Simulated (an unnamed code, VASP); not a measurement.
# ScZr7O15: results and run times by method

The system is a supercell of composition ScZr7O15 with a charge of +1 per cell. A run at the HSE06 level (23 atoms, 1×1×1 shifted k mesh) took 11 s in the unnamed code, on 8 threads of an Intel Xeon Platinum 8375C (Ice Lake), building on an earlier run.

Cell: 23 atoms, edges of 7.358 Å, angles of 121°, 121° and 88.2°, 12.05 Å³ per atom. Single points with forces, run with the unnamed code. Settings: a 1×1×1 shifted k mesh; no spin polarisation. Each run used 8 threads of an Intel Xeon Platinum 8375C (Ice Lake).
- PBE (plane waves to 550 eV with PAW (an earlier set)): 2.5 s; gap 3.79 eV, largest force 0.022 eV/Å
- r²SCAN (plane waves to 500 eV with PAW (an earlier set)): 3.0 s; gap 4.21 eV, largest force 0.091 eV/Å
- HSE06 (plane waves to 420 eV with PAW (an earlier set); started from an earlier run; also populations and analysis of states): 11 s; gap 5.31 eV, largest force 0.267 eV/Å

No ratio to PBE is drawn for r²SCAN or HSE06, since the runs differ in settings.

The cell is the same as above. Single points with forces and stress, computed with VASP 6.6.1. Settings: plane waves to 520 eV with PAW (O, Sc_sv, Zr_sv); no spin polarisation. Each one ran with one NVIDIA H100 GPU and 1 MPI rank on an AMD EPYC 7R13 (Zen 3).
- PBE (2×2×2 shifted mesh): largest force 0.221 eV/Å
- HSE06 (1×1×1 shifted mesh; PRECFOCK = Fast; symmetry off; also fields on a grid): largest force 0.186 eV/Å

The HSE06 (unnamed code) run was launched with `dft run input.yaml --threads 8 --pin off --max-ram 18841MiB --backend cpu --events-out ev --progress --plain --runs-dir out`.

Times are wall-clock times, each measured once on a shared host, where other jobs can slow it. The unnamed code was a development build of December 2026, and later builds may differ in speed. Gaps lie between the cell's highest filled and lowest empty level on the k mesh. The 1×1×1 mesh is coarse, and a denser one would cost more. The results hold for the settings shown, and need not be converged.
